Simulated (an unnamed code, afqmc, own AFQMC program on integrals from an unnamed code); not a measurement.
# C2H6AlO: results and run times by method

C2H6AlO has 10 atoms, and is taken here as neutral and with spin multiplicity 2. A run at the CCSD(T)/def2-QZVPP level (421 basis functions) took 3.6 min in the unnamed code, on one NVIDIA H100 GPU and 1 thread of an AMD EPYC 7R13 (Zen 3).

Neighbour distances: Al–O 1.71 Å, Al–C 1.97 Å, C–O 1.39 Å, C–H 1.10 to 1.11 Å. Single points, computed with the unnamed code. Settings: unrestricted. Hardware for each run: one NVIDIA H100 GPU and 1 thread of an AMD EPYC 7R13 (Zen 3).

| Method | Basis | Energy (hartree) | Correlation energy (hartree) | Wall time | Notes |
| --- | --- | --- | --- | --- | --- |
| PBE | def2-TZVP (166 functions) | −397.21826 | – | 3.8 s |  |
| r²SCAN | def2-TZVP (166 functions) | −397.43555 | – | 4.4 s |  |
| B3LYP | def2-TZVP (166 functions) | −397.58092 | – | 4.3 s |  |
| PBE0 | def2-TZVP (166 functions) | −397.25389 | – | 5.5 s |  |
| ωB97M-V | def2-TZVP (166 functions) | −397.45473 | – | 9.5 s |  |
| B2PLYP | def2-TZVP (166 functions) | −397.30179 | – | 5.5 s | 8 frozen orbitals |
| CCSD(T) | def2-TZVPP (219 functions) | −396.80640 | −0.70927 | 15 s | 8 frozen orbitals |
| CCSD(T) | def2-QZVPP (421 functions) | −396.86321 | −0.75111 | 3.6 min | 8 frozen orbitals |

No ratio to PBE/def2-TZVP is drawn for the higher levels, because of different settings or searches for a lower state.

The geometry is the same as above. Single point, computed with afqmc (an in-house AFQMC program). Settings: def2-SVP (90 functions); unrestricted; 23 correlated electrons; integrals made beforehand. AFQMC/HF (phaseless, with the HF trial state; statistical error 2.47 millihartree) result: energy −396.41213 hartree.

The CCSD(T)/def2-QZVPP run was launched with `dft run in.yaml --threads 1 --pin off --events-out ev --progress --plain --max-ram 16896MiB --backend cuda --devices 0, --max-vram 18GiB`.

Each time is the wall time of a single run on a host shared with other jobs, which makes it rough. Other jobs may have used the GPU too. The unnamed code was a development build of December 2026, and later builds may differ in speed. Unless noted, its times include a search for a lower state from other starts. The results hold for the settings shown, and need not be converged.
